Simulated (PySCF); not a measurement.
# What BP86 and PBE0 cost for C7H12F

C7H12F (SMILES C[C+](CCF)C1CC1) has 20 atoms, and is taken here with a charge of +1 and with spin multiplicity 1. An NMR calculation at the PBE0/pcSseg-1 level (196 basis functions) took 30 s in PySCF, on 1 thread of an Intel Xeon Platinum 8375C (Ice Lake).

Neighbour distances: C–F 1.36 Å, C–C 1.40 to 1.56 Å, C–H 1.08 to 1.10 Å. NMR calculations with field gradients, computed with PySCF 2.14.0 (with in-house routines). Settings: density fitting. Each run used 1 thread of an Intel Xeon Platinum 8375C (Ice Lake).

| Method | Basis | Mean C shielding (ppm) | Mean H shielding (ppm) | HOMO–LUMO gap (eV) | Wall time | Notes |
| --- | --- | --- | --- | --- | --- | --- |
| BP86 | cc-pVDZ (172 functions) | 105.1 | 27.66 | 3.81 | 26 s | continuum solvent, dimethylsulfoxide; also a triplet excitation |
| OLYP | IGLO-II (248 functions) | 93.8 | 28.08 | 3.63 | 62 s | also a triplet excitation |
| PBE0 | pcSseg-1 (196 functions) | 92.2 | 27.69 | 6.08 | 30 s |  |

No ratio to BP86/cc-pVDZ is drawn for PBE0/pcSseg-1, since the runs differ in settings.

Times are wall-clock times, each measured once on a shared host, where other jobs can slow it. Results belong to these settings; their convergence is not shown here.
